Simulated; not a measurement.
What r²SCAN and CCSD(T) cost for CH7B2Si

CH7B2Si (SMILES C[B+][BH2-][SiH2+]) has 11 atoms, and is taken here with a charge of +1 and with spin multiplicity 1. A run at the CCSD(T)/def2-SVP level (95 basis functions) needed 2.2 s, on 2 threads of an Intel Xeon 6975P-C (Granite Rapids).

Neighbour distances include: B–Si 1.91 Å, B–C 1.49 Å, B–B 1.57 Å, Si–H 1.48 to 1.49 Å. Single points, run with an electronic-structure code. Each run used 2 threads of an Intel Xeon 6975P-C (Granite Rapids).

Method   Basis                       Energy (hartree)  Correlation energy (hartree)  HOMO–LUMO gap (eV)  Wall time  Notes
PBE0     def2-TZVPD (217 functions)  −380.95584        –                             5.90                3.3 s      also forces
MP2      def2-TZVPP (233 functions)  −380.44203        −0.47953                      –                   2.2 s      8 frozen orbitals
CCSD(T)  def2-SVP (95 functions)     −380.23012        −0.46989                      –                   2.2 s      8 frozen orbitals

No ratio to PBE0/def2-TZVPD is drawn for MP2/def2-TZVPP or CCSD(T)/def2-SVP, since the runs differ in settings.

Another geometry was used too. Neighbour distances include: B–Si 1.94 Å, B–C 1.49 Å, B–B 1.56 Å, Si–H 1.47 Å. Single point, computed with an electronic-structure code. Settings: def2-SVP (95 functions); no search from other starts. r²SCAN-D4 took 0.74 s on 2 threads of an Intel Xeon 6975P-C (Granite Rapids). Result: energy −380.90984 hartree, HOMO–LUMO gap 4.37 eV.

The CCSD(T)/def2-SVP run was launched with:
    dft run input.yaml --threads 2 --pin off --max-ram 4350MiB --events-out events.jsonl --progress --plain --runs-dir runs

Times are wall-clock times, each measured once on a host shared with other jobs, which makes it rough. The times of the program are those of a development build of December 2026. Unless noted, its times include a search for a lower state from other starts. The results hold for the settings shown, and need not be converged.
